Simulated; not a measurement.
# Timings for CH7LiN2Si: HF and r²SCAN

CH7LiN2Si has 12 atoms, and is taken here as neutral and with spin multiplicity 1. A run at the r²SCAN-D4/def2-SVP level (104 basis functions) needed 2.5 s, on 2 threads of an Arm Neoverse V1. Every run below took under ten seconds.

Neighbour distances include: Si–N 1.61 Å, N–N 1.40 Å, C–N 1.45 Å, Li–N 2.06 to 2.17 Å. Single points, computed with an electronic-structure code. Each one ran with 2 threads of an Arm Neoverse V1.
- r²SCAN-D4 (def2-SVP, 104 functions; no search from other starts): 2.5 s; energy −448.39038 hartree
- HF (STO-3G, 36 functions): 0.16 s; energy −441.80590 hartree

No cost ratio is given, since the runs differ in settings.

The r²SCAN-D4/def2-SVP run was launched with `dft run input.yaml --threads 2 --pin off --max-ram 4350MiB --events-out events.jsonl --progress --plain --runs-dir runs`.

Each time is the wall time of a single run on a shared host, where other jobs can slow it. The times of the program are those of a development build of December 2026. Unless noted, its times include a search for a lower state from other starts. The results hold for the settings shown, and need not be converged.
